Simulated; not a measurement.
# What PBE and PBE0 cost for B6H2

B6H2 has 8 atoms, and is taken here with a charge of +1 and with spin multiplicity 2. A run at the PBE0-D4/def2-TZVP level (198 basis functions) finished in 4.2 s, on 4 threads of an Arm Neoverse V2, building on an earlier run. Every run below took under ten seconds.

Neighbour distances: B–B 1.56 to 1.76 Å, B–H 1.19 Å. Single points, computed with an electronic-structure code. Settings: unrestricted; no search from other starts. Each one ran with 4 threads of an Arm Neoverse V2.

| Method | Basis | Energy (hartree) | Wall time | Notes |
| --- | --- | --- | --- | --- |
| PBE-D4 | def2-TZVP (198 functions) | −149.59675 | 2.9 s | started from an earlier run |
| r²SCAN-D4 | def2-TZVP (198 functions) | −149.73698 | 7.0 s | started from an earlier run |
| HSE06-D3(BJ) | def2-SVPD (136 functions) | −149.45955 | 3.5 s | also forces |
| PBE0-D4 | def2-TZVP (198 functions) | −149.62326 | 4.2 s | started from an earlier run |

No ratio to PBE-D4/def2-TZVP is drawn for r²SCAN-D4/def2-TZVP, HSE06-D3(BJ)/def2-SVPD or PBE0-D4/def2-TZVP, because of different settings or a start from an earlier run.

The PBE0-D4/def2-TZVP run was launched with `dft run in.yaml --threads 4 --pin off --events-out ev --progress --plain --max-ram 3916MiB`.

Times are wall-clock times, each measured once on a host shared with other jobs, which makes it rough. The times of the program are those of a development build of December 2026. Results belong to these settings; their convergence is not shown here.
